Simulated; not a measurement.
# How long does PBE0 take for CH2BF3?

CH2BF3 has 7 atoms, and is taken here as neutral and with spin multiplicity 3, which need not be its ground state. A run at the PBE0-D4/def2-TZVP level (167 basis functions) took 5.5 s, on 4 threads of an Arm Neoverse V1.

Neighbour distances: C–F 1.35 to 1.38 Å, B–C 1.60 Å, B–H 1.21 Å. Single points, computed with an electronic-structure code. Settings: def2-TZVP (167 functions); unrestricted; no search from other starts. Hardware for each run: 4 threads of an Arm Neoverse V1.
- PBE-D4 (started from an earlier run): 2.0 s; energy −363.28042 hartree
- r²SCAN-D4 (started from an earlier run): 4.3 s; energy −363.48546 hartree
- PBE0-D4: 5.5 s; energy −363.26926 hartree

No ratio to PBE-D4 is drawn for r²SCAN-D4 or PBE0-D4, because of different settings or a start from an earlier run.

The PBE0-D4 run was launched with `dft run in.yaml --threads 4 --pin off --events-out ev --progress --plain --max-ram 3916MiB`.

Times are wall-clock times, each measured once on a shared host, where other jobs can slow it. The times of the program are those of a development build of December 2026. Results belong to these settings; their convergence is not shown here.
